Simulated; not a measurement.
# The cost of calculations on C2H5Sn

C2H5Sn has 8 atoms, and is taken here as neutral and with spin multiplicity 2. A run at the r²SCAN-D4/def2-SVP level (79 basis functions) finished in 6.3 s, on 1 thread of an Intel Xeon at 2.5 GHz (Skylake/Cascade Lake). Every run below took under ten seconds.

Neighbour distances: C–C 1.20 Å, Sn–H 1.82 Å, C–H 1.05 Å. No bond of normal length joins C2H2 and SnH3, which come within 3.03 Å. Single points, computed with an electronic-structure code. Settings: unrestricted. Hardware for each run: 1 thread of an Intel Xeon at 2.5 GHz (Skylake/Cascade Lake).

| Method | Basis | Energy (hartree) | Wall time | Notes |
| --- | --- | --- | --- | --- |
| r²SCAN-D4 | def2-SVP (79 functions) | −293.31602 | 6.3 s | no search from other starts; core potential |
| HF | STO-3G (42 functions) | −6040.81387 | 6.3 s |  |

No cost ratio is given, since the runs differ in settings.

The r²SCAN-D4/def2-SVP run was launched with `dft run input.yaml --threads 1 --pin off --max-ram 2610MiB --events-out events.jsonl --progress --plain --runs-dir runs`.

Each time is the wall time of a single run on a host shared with other jobs, which makes it rough. The times of the program are those of a development build of December 2026. Unless noted, its times include a search for a lower state from other starts. Results belong to these settings; their convergence is not shown here.
